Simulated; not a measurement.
# Timings for C4H8F2O: r²SCAN, CCSD(T) and more

C4H8F2O (SMILES CC(C)OC(F)F) has 15 atoms, and is taken here as neutral and with spin multiplicity 1. A run at the CCSD(T)/def2-SVP level (138 basis functions) finished in 16 s, on 4 threads of an Intel Xeon Platinum 8375C (Ice Lake). Every run below took under a minute.

Neighbour distances: C–F 1.35 to 1.38 Å, C–O 1.36 to 1.45 Å, C–C 1.52 to 1.53 Å, C–H 1.11 to 1.12 Å. Single points, run with an electronic-structure code. Each one ran with 4 threads of an Intel Xeon Platinum 8375C (Ice Lake).
- MP2 (def2-TZVPP, 329 functions; 7 frozen orbitals): 6.0 s; energy −431.47687 hartree, correlation energy −1.42173 hartree
- CCSD(T) (def2-SVP, 138 functions; 7 frozen orbitals): 16 s; energy −430.74560 hartree, correlation energy −1.20257 hartree

No cost ratio is given, since the runs differ in settings.

Another geometry was used too. Neighbour distances: C–F 1.34 to 1.37 Å, C–O 1.34 to 1.44 Å, C–C 1.52 Å, C–H 1.09 to 1.11 Å. Single point, run with an electronic-structure code. Settings: def2-SVP (138 functions); no search from other starts. r²SCAN-D4 took 1.2 s on 4 threads of an Intel Xeon Platinum 8375C (Ice Lake). Result: energy −431.61332 hartree.

The CCSD(T)/def2-SVP run was launched with `dft run input.yaml --threads 4 --pin off --max-ram 7830MiB --events-out events.jsonl --progress --plain --runs-dir runs`.

Times are wall-clock times, each measured once on a host shared with other jobs, which makes it rough. The program was a development build of December 2026, and later builds may differ in speed. Unless noted, its times include a search for a lower state from other starts. The results hold for the settings shown, and need not be converged.
